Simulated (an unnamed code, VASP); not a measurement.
# The cost of calculations on NaCuI2

The system is a crystal of composition NaCuI2. A relaxation of cell and atoms at the r²SCAN+rVV10 level (8 atoms, 6×6×6 k mesh) needed 5.9 min in the unnamed code, on 2 threads of an AMD EPYC 7R13 (Zen 3).

Starting cell: 8 atoms, space group I-42d, edges of 7.550 Å, angles of 126.6°, 126.6° and 78.9°, 33.53 Å³ per atom. Relaxation of cell and atoms, computed with the unnamed code. Settings: plane waves to 500 eV with PAW; a 6×6×6 k mesh; no spin polarisation. r²SCAN+rVV10 took 5.9 min on 2 threads of an AMD EPYC 7R13 (Zen 3). Result: relaxed volume 33.47 Å³/atom, gap 2.19 eV.

The cell is the same as at the start above. Single point with forces and stress, run with VASP 6.6.1. Settings: plane waves to 600 eV with PAW (Cu, I, Na_pv); a 4×4×4 k mesh; no spin polarisation; PBEsol. Result: gap 1.75 eV, pressure 0.0 GPa.

The r²SCAN+rVV10 run was launched with `dft run input.yaml --threads 2 --pin off --max-ram 20275MiB --backend cpu --events-out ev --progress --plain --runs-dir out`.

Times are wall-clock times, each measured once on a shared host, where other jobs can slow it. The times of the unnamed code are those of a development build of December 2026. Gaps are read on the k mesh, which can miss the band edges. The results hold for the settings shown, and need not be converged.
